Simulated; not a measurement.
PdNi5Al6: results and run times by method

The system is a crystal of composition PdNi5Al6. A run at the r²SCAN level (12 atoms, 12×12×2 k mesh) took 2.0 min, on 4 threads of an Intel Xeon at 2.5 GHz (Skylake/Cascade Lake).

Cell: 12 atoms, space group P4/mmm, edges of 2.915, 2.915 and 17.693 Å, angles of 90°, 12.53 Å³ per atom. Single points with forces and stress, computed with an electronic-structure code. Settings: no spin polarisation. Hardware for each run: 4 threads of an Intel Xeon at 2.5 GHz (Skylake/Cascade Lake).

Method  Basis        k mesh   Gap (eV)  Pressure (GPa)  Largest force (eV/Å)  Wall time  Notes
PBE     PAW, 420 eV  8×8×2    none      0.0             0.070                 8.9 s
r²SCAN  PAW, 500 eV  12×12×2  none      −4.9            0.028                 2.0 min    also bands on a path, DOS, populations and fields on a grid

No cost ratio is given, since the runs differ in settings.

The r²SCAN run was launched with:
    dft run input.yaml --threads 4 --pin off --max-ram 8192MiB --backend cpu --events-out ev --progress --plain --runs-dir out

Each time is the wall time of a single run on a host shared with other jobs, which makes it rough. The times of the program are those of a development build of December 2026. The results hold for the settings shown, and need not be converged.
